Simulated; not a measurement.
# Timings for BeTe2: PBE, PBE0 and more

BeTe2 has 3 atoms, and is taken here as neutral and with spin multiplicity 1. A run at the PBE0-D4/def2-TZVPD level (140 basis functions) finished in 7.0 s, on 4 threads of an Arm Neoverse V2, building on an earlier run.

Neighbour distances: Be–Te 2.22 Å. Single points, computed with an electronic-structure code. Settings: def2-TZVPD (140 functions); no search from other starts; core potential; started from an earlier run. Each run used 4 threads of an Arm Neoverse V2.
- PBE-D4: 4.4 s; energy −550.76743 hartree
- r²SCAN-D4: 10 s; energy −551.00126 hartree
- PBE0-D4: 7.0 s; energy −550.79327 hartree, HOMO–LUMO gap 0.90 eV

No ratio to PBE-D4 is drawn for r²SCAN-D4 or PBE0-D4, because of a start from an earlier run.

The PBE0-D4 run was launched with `dft run in.yaml --threads 4 --pin off --events-out ev --progress --plain --max-ram 3916MiB`.

Each time is the wall time of a single run on a host shared with other jobs, which makes it rough. The times of the program are those of a development build of December 2026. The results hold for the settings shown, and need not be converged.
